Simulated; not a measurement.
# How long does r²SCAN take for C2H4FZn?

C2H4FZn (SMILES C[C](F)[ZnH]) has 8 atoms, and is taken here as neutral and with spin multiplicity 2. A run at the r²SCAN-D4/def2-SVP level (93 basis functions) needed 2.5 s, on 2 threads of an Arm Neoverse V2. Every run below took under ten seconds.

Neighbour distances include: Zn–C 1.94 Å, C–F 1.40 Å, C–C 1.48 Å, Zn–H 1.50 Å. Single points, computed with an electronic-structure code. Settings: unrestricted. Hardware for each run: 2 threads of an Arm Neoverse V2.

| Method | Basis | Energy (hartree) | Wall time | Notes |
| --- | --- | --- | --- | --- |
| r²SCAN-D4 | def2-SVP (93 functions) | −1957.26825 | 2.5 s | no search from other starts |
| HF | STO-3G (37 functions) | −1932.52447 | 5.1 s |  |

No cost ratio is given, since the runs differ in settings. ⟨S²⟩ of the unrestricted determinant reaches 2.61, against 0.75 for a pure spin state.

The r²SCAN-D4/def2-SVP run was launched with `dft run input.yaml --threads 2 --pin off --max-ram 4350MiB --events-out events.jsonl --progress --plain --runs-dir runs`.

Times are wall-clock times, each measured once on a host shared with other jobs, which makes it rough. The program was a development build of December 2026, and later builds may differ in speed. Unless noted, its times include a search for a lower state from other starts. The results hold for the settings shown, and need not be converged.
